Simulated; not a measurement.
# How long does CCSD(T) take for Si2H8O2?

Si2H8O2 has 12 atoms, and is taken here as neutral and with spin multiplicity 1. A run at the CCSD(T)/def2-TZVPP level (258 basis functions) needed 2.0 min, on 4 threads of an Arm Neoverse V1. Every run below took under five minutes.

Neighbour distances: Si–Si 2.34 Å, Si–O 1.67 Å, Si–H 1.48 to 1.49 Å, O–H 0.96 to 0.97 Å. No bond of normal length joins Si2H6O and H2O, which come within 1.90 Å. The geometry need not be a minimum. Single points, run with an electronic-structure code. Each one ran with 4 threads of an Arm Neoverse V1.

| Method | Basis | Energy (hartree) | Correlation energy (hartree) | HOMO–LUMO gap (eV) | Wall time | Notes |
| --- | --- | --- | --- | --- | --- | --- |
| BLYP-D4 | def2-TZVPP (258 functions) | −734.34290 | – | – | 2.2 s |  |
| PBE-D4 | def2-TZVPP (258 functions) | −733.90291 | – | – | 1.9 s |  |
| B97M-V | def2-TZVPP (258 functions) | −734.17476 | – | – | 7.5 s |  |
| r²SCAN-D4 | def2-TZVPP (258 functions) | −734.24100 | – | – | 3.3 s |  |
| HF | STO-3G (36 functions) | −723.51742 | – | – | 0.10 s |  |
| B3LYP-D4 | def2-TZVPP (258 functions) | −734.43743 | – | – | 2.6 s |  |
| PBE0-D4 | def2-TZVPP (258 functions) | −733.96537 | – | 7.71 | 2.6 s |  |
| ωB97M-V | def2-TZVPP (258 functions) | −734.25991 | – | – | 7.0 s |  |
| PBE-QIDH | def2-TZVPP (258 functions) | −733.77210 | – | – | 4.8 s | 12 frozen orbitals |
| MP2 | def2-QZVPP (494 functions) | −733.23150 | −0.82554 | – | 20 s | 12 frozen orbitals |
| RPA@PBE | def2-TZVPP (258 functions) | −733.62177 | −1.29986 | – | 4.7 s | 12 frozen orbitals |
| CCSD(T) | def2-TZVPP (258 functions) | −733.22132 | −0.84113 | – | 2.0 min | 12 frozen orbitals |

With matching settings and hardware, PBE-QIDH/def2-TZVPP took about 2.6 times as long as PBE-D4/def2-TZVPP, RPA@PBE/def2-TZVPP about 2.5 times and CCSD(T)/def2-TZVPP about 66 times. No ratio to PBE-D4/def2-TZVPP is drawn for MP2/def2-QZVPP, since the runs differ in settings.

The CCSD(T)/def2-TZVPP run was launched with `dft run in.yaml --threads 4 --pin off --events-out ev --progress --plain --max-ram 9574MiB`.

Times are wall-clock times, each measured once on a shared host, where other jobs can slow it. The times of the program are those of a development build of December 2026. Unless noted, its times include a search for a lower state from other starts. The results hold for the settings shown, and need not be converged.
